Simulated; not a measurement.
# How long does PBE0 take for C18H24?

C18H24 has 42 atoms, and is taken here with a charge of +1 and with spin multiplicity 2. A run at the PBE0-D4/def2-TZVP level (702 basis functions) needed 27 s, on one NVIDIA H100 GPU and 2 threads of an AMD EPYC 7R13 (Zen 3). Every run below took under five minutes.

Neighbour distances: C–C 1.53 to 1.57 Å, C–H 1.10 to 1.11 Å. Single points, run with an electronic-structure code. Settings: def2-TZVP (702 functions); unrestricted; no search from other starts; density fitting. Each one ran with one NVIDIA H100 GPU and 2 threads of an AMD EPYC 7R13 (Zen 3).

| Method | Energy (hartree) | Wall time | Notes |
| --- | --- | --- | --- |
| PBE-D4 | −699.46592 | 35 s | started from an earlier run |
| BHLYP-D4 | −699.94144 | 27 s | started from an earlier run |
| PBE0-D4 | −699.56583 | 27 s |  |

No ratio to PBE-D4 is drawn for BHLYP-D4 or PBE0-D4, because of different settings or a start from an earlier run.

The starting geometry is the same as above. Geometry optimisation, computed with an electronic-structure code. Settings: def2-SVP (372 functions); unrestricted; no search from other starts. r²SCAN-D4 took 94 s on one NVIDIA H100 GPU and 2 threads of an AMD EPYC 7R13 (Zen 3). Result: energy −699.23812 hartree.

The PBE0-D4/def2-TZVP run was launched with `dft run in.yaml --threads 2 --pin off --events-out ev --progress --plain --max-ram 22528MiB --backend cuda --devices 0, --max-vram 18GiB`.

Times are wall-clock times, each measured once on a host shared with other jobs, which makes it rough. Other jobs may have used the GPU too. The times of the program are those of a development build of December 2026. The results hold for the settings shown, and need not be converged.
